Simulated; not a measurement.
# What r²SCAN and CCSD(T) cost for C3H8F3NSi

C3H8F3NSi (SMILES FC(F)(F)CCN[SiH3]) has 16 atoms, and is taken here as neutral and with spin multiplicity 1. A run at the CCSD(T)/def2-SVP level (156 basis functions) finished in 61 s, on 4 threads of an Arm Neoverse V1. Every run below took under five minutes.

Neighbour distances include: Si–N 1.74 Å, C–F 1.34 to 1.35 Å, C–N 1.45 Å, C–C 1.51 to 1.54 Å. Single points, computed with an electronic-structure code. Hardware for each run: 4 threads of an Arm Neoverse V1.
- MP2 (def2-TZVPP, 371 functions; 12 frozen orbitals): 12 s; energy −761.78930 hartree, correlation energy −1.58381 hartree
- CCSD(T) (def2-SVP, 156 functions; 12 frozen orbitals): 61 s; energy −760.86160 hartree, correlation energy −1.32805 hartree

No cost ratio is given, since the runs differ in settings.

Another geometry was used too. Neighbour distances include: Si–N 1.72 Å, C–F 1.34 Å, C–N 1.43 Å, C–C 1.51 to 1.54 Å. Single point, computed with an electronic-structure code. Settings: def2-SVP (156 functions); no search from other starts. r²SCAN-D4 took 2.3 s on 4 threads of an Arm Neoverse V1. Result: energy −762.22969 hartree.

The CCSD(T)/def2-SVP run was launched with `dft run input.yaml --threads 4 --pin off --max-ram 7830MiB --events-out events.jsonl --progress --plain --runs-dir runs`.

Times are wall-clock times, each measured once on a host shared with other jobs, which makes it rough. The program was a development build of December 2026, and later builds may differ in speed. Unless noted, its times include a search for a lower state from other starts. Results belong to these settings; their convergence is not shown here.
